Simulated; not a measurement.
# The cost of calculations on C3H5AlCl2

C3H5AlCl2 has 11 atoms, and is taken here as neutral and with spin multiplicity 1. A run at the CCSD(T)/def2-TZVPP level (289 basis functions) took 74 s, on 8 threads of an Intel Xeon Platinum 8488C (Sapphire Rapids).

Neighbour distances: Al–Cl 2.12 Å, Al–C 1.94 Å, C–C 1.20 Å, C–H 1.07 to 1.09 Å. No bond of normal length joins CH3AlCl2 and C2H2, which come within 2.49 Å. The geometry need not be a minimum. Single points, run with an electronic-structure code. Each one ran with 8 threads of an Intel Xeon Platinum 8488C (Sapphire Rapids).

| Method | Basis | Energy (hartree) | Correlation energy (hartree) | HOMO–LUMO gap (eV) | Wall time | Notes |
| --- | --- | --- | --- | --- | --- | --- |
| BLYP-D4 | def2-TZVPP (289 functions) | −1280.28151 | – | – | 1.2 s |  |
| PBE-D4 | def2-TZVPP (289 functions) | −1279.65062 | – | – | 1.1 s |  |
| B97M-V | def2-TZVPP (289 functions) | −1280.03065 | – | – | 3.5 s |  |
| r²SCAN-D4 | def2-TZVPP (289 functions) | −1280.16587 | – | – | 1.9 s |  |
| HF | STO-3G (47 functions) | −1263.40681 | – | – | 0.15 s |  |
| B3LYP-D4 | def2-TZVPP (289 functions) | −1280.39529 | – | – | 1.8 s |  |
| PBE0-D4 | def2-TZVPP (289 functions) | −1279.76312 | – | 7.19 | 1.9 s |  |
| ωB97M-V | def2-TZVPP (289 functions) | −1280.20907 | – | – | 4.1 s |  |
| PBE-QIDH | def2-TZVPP (289 functions) | −1279.48619 | – | – | 3.3 s | 18 frozen orbitals |
| MP2 | def2-QZVPP (531 functions) | −1278.66392 | −1.02220 | – | 12 s | 18 frozen orbitals |
| RPA@PBE | def2-TZVPP (289 functions) | −1279.10195 | −1.55969 | – | 2.7 s | 18 frozen orbitals |
| CCSD(T) | def2-TZVPP (289 functions) | −1278.65189 | −1.04783 | – | 74 s | 18 frozen orbitals |

On like hardware and at like settings, PBE-QIDH/def2-TZVPP took about 3.1 times as long as PBE-D4/def2-TZVPP, RPA@PBE/def2-TZVPP about 2.5 times and CCSD(T)/def2-TZVPP about 70 times. No ratio to PBE-D4/def2-TZVPP is drawn for MP2/def2-QZVPP, since the runs differ in settings.

The CCSD(T)/def2-TZVPP run was launched with `dft run in.yaml --threads 8 --pin off --events-out ev --progress --plain --max-ram 19148MiB`.

Each time is the wall time of a single run on a host shared with other jobs, which makes it rough. The program was a development build of December 2026, and later builds may differ in speed. Unless noted, its times include a search for a lower state from other starts. The results hold for the settings shown, and need not be converged.
